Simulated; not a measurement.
# Ga63HO96 at 2 levels of theory: results, times and hardware

The system is a supercell of composition Ga63HO96. A run at the r²SCAN level (160 atoms, 1×1×1 k mesh) took 5.9 s, on one NVIDIA H100 GPU and 4 threads of an AMD EPYC 7R13 (Zen 3). Every run below took under ten seconds.

Cell: 160 atoms, edges of 12.456, 12.333 and 11.754 Å, angles of 90°, 103.7° and 90°, 10.96 Å³ per atom. Single points with forces, computed with an electronic-structure code. Settings: a 1×1×1 k mesh; no spin polarisation. Each one ran with one NVIDIA H100 GPU and 4 threads of an AMD EPYC 7R13 (Zen 3).

| Method | Basis | Gap (eV) | Largest force (eV/Å) | Wall time | Notes |
| --- | --- | --- | --- | --- | --- |
| PBE | PAW (an earlier set), 420 eV | none | 0.027 | 2.2 s | started from an earlier run |
| r²SCAN | PAW (an earlier set), 500 eV | none | 0.403 | 5.9 s |  |

No ratio is drawn from the two times, since the runs differ in settings.

Times are wall-clock times, each measured once on a shared host, where other jobs can slow it. Other jobs may have used the GPU too. The program was a development build of December 2026, and later builds may differ in speed. The 1×1×1 mesh is coarse, and a denser one would cost more. The results hold for the settings shown, and need not be converged.
